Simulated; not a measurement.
# The cost of calculations on HTe

HTe has 2 atoms, and is taken here with a charge of +1 and with spin multiplicity 1. A run at the CCSD(T)/def2-QZVPP level (112 basis functions) took 4.2 s, on 1 thread of an Arm Neoverse V1.

Neighbour distances: Te–H 1.67 Å. Single points, computed with an electronic-structure code. Settings: def2-QZVPP (112 functions); core potential. Each one ran with 1 thread of an Arm Neoverse V1.

| Method | Energy (hartree) | Correlation energy (hartree) | Wall time | Notes |
| --- | --- | --- | --- | --- |
| BLYP | −268.21076 | – | 8.0 s | unrestricted |
| PBE | −268.24620 | – | 7.5 s | unrestricted |
| B97M-V | −268.24833 | – | 22 s | unrestricted |
| r²SCAN | −268.36149 | – | 14 s | unrestricted |
| HF | −267.26994 | – | 1.6 s | unrestricted |
| B3LYP | −268.34793 | – | 7.0 s | unrestricted |
| PBE0 | −268.26545 | – | 7.0 s | unrestricted |
| ωB97M-V | −268.22576 | – | 15 s | unrestricted |
| B2PLYP | −267.98396 | – | 6.5 s | 9 frozen orbitals; unrestricted |
| CCSD(T) | −267.36308 | −0.14875 | 4.2 s | 9 frozen orbitals |

No ratio to PBE is drawn for the higher levels, because of different settings or searches for a lower state. ⟨S²⟩ of the unrestricted determinant reaches 1.03, against 0.00 for a pure spin state.

The CCSD(T) run was launched with `dft run in.yaml --threads 1 --pin off --events-out ev --progress --plain --max-ram 2393MiB`.

Times are wall-clock times, each measured once on a shared host, where other jobs can slow it. The times of the program are those of a development build of December 2026. Unless noted, its times include a search for a lower state from other starts. Results belong to these settings; their convergence is not shown here.
